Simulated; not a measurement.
# Timings for C2H4MgO: PBE, CCSD(T) and more

C2H4MgO has 8 atoms, and is taken here as neutral and with spin multiplicity 1. A run at the CCSD(T)/def2-TZVPP level (181 basis functions) finished in 1.8 min, on 2 threads of an Arm Neoverse V1. Every run below took under five minutes.

Neighbour distances include: Mg–C 2.41 Å, C–O 1.32 Å, C–C 1.49 Å, O–H 0.97 Å. Single points, run with an electronic-structure code. Settings: def2-TZVPP (181 functions). Each run used 2 threads of an Arm Neoverse V1.

| Method | Energy (hartree) | Correlation energy (hartree) | HOMO–LUMO gap (eV) | Wall time | Notes |
| --- | --- | --- | --- | --- | --- |
| PBE-D4 | −353.58861 | – | – | 2.9 s |  |
| r²SCAN-D4 | −353.77238 | – | – | 6.5 s |  |
| B3LYP-D4 | −353.92512 | – | – | 3.1 s |  |
| PBE0-D4 | −353.60766 | – | 2.35 | 3.3 s |  |
| ωB97M-V | −353.81135 | – | – | 12 s |  |
| CCSD(T) | −353.32275 | −0.82182 | – | 1.8 min | 4 frozen orbitals |

At the same numerical settings on the same kind of machine, r²SCAN-D4 took about 2.2 times as long as PBE-D4, ωB97M-V about 3.9 times and CCSD(T) about 37 times.

The CCSD(T) run was launched with `dft run in.yaml --threads 2 --pin off --events-out ev --progress --plain --max-ram 4352MiB`.

Times are wall-clock times, each measured once on a shared host, where other jobs can slow it. The times of the program are those of a development build of December 2026. Unless noted, its times include a search for a lower state from other starts. Results belong to these settings; their convergence is not shown here.
